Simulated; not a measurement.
# GaSnH5O2: results and run times by method

GaSnH5O2 has 9 atoms, and is taken here as neutral and with spin multiplicity 1. A run at the CCSD(T)/def2-SVP level (111 basis functions) finished in 19 s, on 2 threads of an Arm Neoverse V1. Every run below took under a minute.

Neighbour distances include: Ga–Sn 2.99 Å, Sn–O 2.23 Å, Ga–O 1.79 to 1.95 Å, Sn–H 1.80 to 1.96 Å. Single points, computed with an electronic-structure code. Settings: core potential. Each run used 2 threads of an Arm Neoverse V1.
- PBE0 (def2-TZVPD, 235 functions; also forces): 12 s; energy −2292.32815 hartree, HOMO–LUMO gap 5.06 eV, dipole 2.77 D
- MP2 (def2-TZVPP, 230 functions; 15 frozen orbitals): 7.5 s; energy −2290.41749 hartree, correlation energy −1.05469 hartree
- CCSD(T) (def2-SVP, 111 functions; 15 frozen orbitals): 19 s; energy −2289.66523 hartree, correlation energy −0.75413 hartree

No ratio to PBE0/def2-TZVPD is drawn for MP2/def2-TZVPP or CCSD(T)/def2-SVP, since the runs differ in settings.

The CCSD(T)/def2-SVP run was launched with `dft run input.yaml --threads 2 --pin off --max-ram 4350MiB --events-out events.jsonl --progress --plain --runs-dir runs`.

Times are wall-clock times, each measured once on a shared host, where other jobs can slow it. The times of the program are those of a development build of December 2026. Unless noted, its times include a search for a lower state from other starts. Results belong to these settings; their convergence is not shown here.
